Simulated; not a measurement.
# What HF and r²SCAN cost for C2H5KSi

C2H5KSi (SMILES [KH-][Si+]1CC1) has 9 atoms, and is taken here as neutral and with spin multiplicity 1. A run at the r²SCAN-D4/def2-SVP level (95 basis functions) took 3.9 s, on 2 threads of an Arm Neoverse V1. Every run below took under ten seconds.

Neighbour distances include: K–Si 3.07 Å, Si–C 1.90 Å, C–C 1.52 Å, K–H 1.81 Å. Single points, computed with an electronic-structure code. Each one ran with 2 threads of an Arm Neoverse V1.

| Method | Basis | Energy (hartree) | Wall time | Notes |
| --- | --- | --- | --- | --- |
| r²SCAN-D4 | def2-SVP (95 functions) | −968.13177 | 3.9 s | no search from other starts |
| HF | STO-3G (37 functions) | −956.22311 | 0.16 s |  |

No cost ratio is given, since the runs differ in settings.

The r²SCAN-D4/def2-SVP run was launched with `dft run input.yaml --threads 2 --pin off --max-ram 4350MiB --events-out events.jsonl --progress --plain --runs-dir runs`.

Times are wall-clock times, each measured once on a host shared with other jobs, which makes it rough. The times of the program are those of a development build of December 2026. Unless noted, its times include a search for a lower state from other starts. Results belong to these settings; their convergence is not shown here.
